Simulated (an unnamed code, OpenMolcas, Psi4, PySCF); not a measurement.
# How long does CCSD(T) take for CH8Si2?

CH8Si2 (SMILES [SiH3]C[SiH3]) has 11 atoms, and is taken here as neutral and with spin multiplicity 3, which need not be its ground state. A run at the CCSD(T)/def2-SVP level (90 basis functions) took 39 s in the unnamed code, on 1 thread of an AMD EPYC 9R45 (Zen 5).

Neighbour distances: Si–C 1.87 Å, Si–H 1.49 Å, C–H 1.10 Å. Single points, run with the unnamed code. Settings: def2-SVP (90 functions); unrestricted. Each run used 1 thread of an AMD EPYC 9R45 (Zen 5).

| Method | Energy (hartree) | Correlation energy (hartree) | Wall time | Notes |
| --- | --- | --- | --- | --- |
| PBE | −621.03287 | – | 16 s |  |
| revPBE | −621.27161 | – | 15 s |  |
| r²SCAN | −621.31968 | – | 22 s |  |
| HF | −619.86443 | – | 9.3 s |  |
| B3LYP | −621.44444 | – | 16 s |  |
| HSE06 | −621.07891 | – | 21 s |  |
| ωB97M-V | −621.28421 | – | 98 s |  |
| PBE-QIDH | −620.87187 | – | 12 s | 11 frozen orbitals |
| MP2 | −620.21844 | −0.35401 | 14 s | 11 frozen orbitals |
| RPA@PBE | −620.54028 | −0.72895 | 22 s | 11 frozen orbitals |
| CCSD(T) | −620.29958 | −0.43514 | 39 s | 11 frozen orbitals |

No ratio to PBE is drawn for the higher levels, because of different settings or searches for a lower state. MP2 gives 81 % of the correlation energy of CCSD(T).

The geometry is the same as above. Single points, computed with Psi4 1.11. Settings: def2-SVP (90 functions); unrestricted.

| Method | Energy (hartree) | Correlation energy (hartree) | Dipole (D) | Notes |
| --- | --- | --- | --- | --- |
| PBE | −621.03287 | – | 1.70 |  |
| r²SCAN | −621.31963 | – | 1.87 |  |
| HF | −619.86435 | – | 1.16 | also forces |
| PBE0 | −621.09429 | – | 1.67 | also forces |
| DSD-PBEP86 | −620.68481 | – | – | 11 frozen orbitals; density fitting for correlation |
| MP2 | −620.21954 | −0.35519 | – | 11 frozen orbitals |
| MP3 | −620.27226 | −0.40791 | – | 11 frozen orbitals |
| CCSD(T) | −620.29978 | −0.43543 | – | 11 frozen orbitals |

MP2 gives 82 % of the correlation energy of CCSD(T).

The geometry is the same as above. Single points, run with OpenMolcas 26.06. Settings: def2-SVP (90 functions). Each one ran with 1 thread of an Intel Xeon 6975P-C (Granite Rapids).

| Method | Energy (hartree) | Dipole (D) | Notes |
| --- | --- | --- | --- |
| PBE | −621.03287 | 1.70 | unrestricted |
| r²SCAN | −621.31970 | 1.87 | unrestricted |
| HF | −619.86435 | 1.16 | unrestricted |
| B3LYP | −621.44443 | 1.47 | unrestricted |
| CCSD(T) | −620.29983 | – | 11 frozen orbitals; restricted open-shell |

The geometry is the same as above. Single points, run with PySCF 2.14.0. Settings: def2-SVP (90 functions); unrestricted. Each one ran with 1 thread of an Arm Neoverse V2.

| Method | Energy (hartree) | Dipole (D) | Notes |
| --- | --- | --- | --- |
| M06-2X | −621.31693 | 1.28 |  |
| B2PLYP | −621.06673 | – | 11 frozen orbitals |

The CCSD(T) (unnamed code) run was launched with `dft run molecule.yaml --threads 1 --pin off --max-ram 3480MiB --events-out events.jsonl --progress --plain --runs-dir runs`.

Each time is the wall time of a single run on a host shared with other jobs, which makes it rough. The unnamed code was a development build of December 2026, and later builds may differ in speed. Unless noted, its times include a search for a lower state from other starts. Results belong to these settings; their convergence is not shown here.
